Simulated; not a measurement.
# The cost of calculations on CaSiH3F

CaSiH3F has 6 atoms, and is taken here as neutral and with spin multiplicity 1. A run at the r²SCAN-D4/def2-SVP level (71 basis functions) finished in 1.4 s, on 2 threads of an Arm Neoverse V1. Every run below took under ten seconds.

Neighbour distances include: Ca–Si 2.88 Å, Ca–F 2.77 Å, Si–F 1.66 Å, Ca–H 1.76 to 1.81 Å. Single points, run with an electronic-structure code. Each one ran with 2 threads of an Arm Neoverse V1.

| Method | Basis | Energy (hartree) | Wall time | Notes |
| --- | --- | --- | --- | --- |
| r²SCAN-D4 | def2-SVP (71 functions) | −1068.26947 | 1.4 s | no search from other starts |
| HF | STO-3G (30 functions) | −1055.17981 | 0.12 s |  |

No ratio is drawn from the two times, since the runs differ in settings.

The r²SCAN-D4/def2-SVP run was launched with `dft run input.yaml --threads 2 --pin off --max-ram 4350MiB --events-out events.jsonl --progress --plain --runs-dir runs`.

Each time is the wall time of a single run on a shared host, where other jobs can slow it. The times of the program are those of a development build of December 2026. Unless noted, its times include a search for a lower state from other starts. Results belong to these settings; their convergence is not shown here.
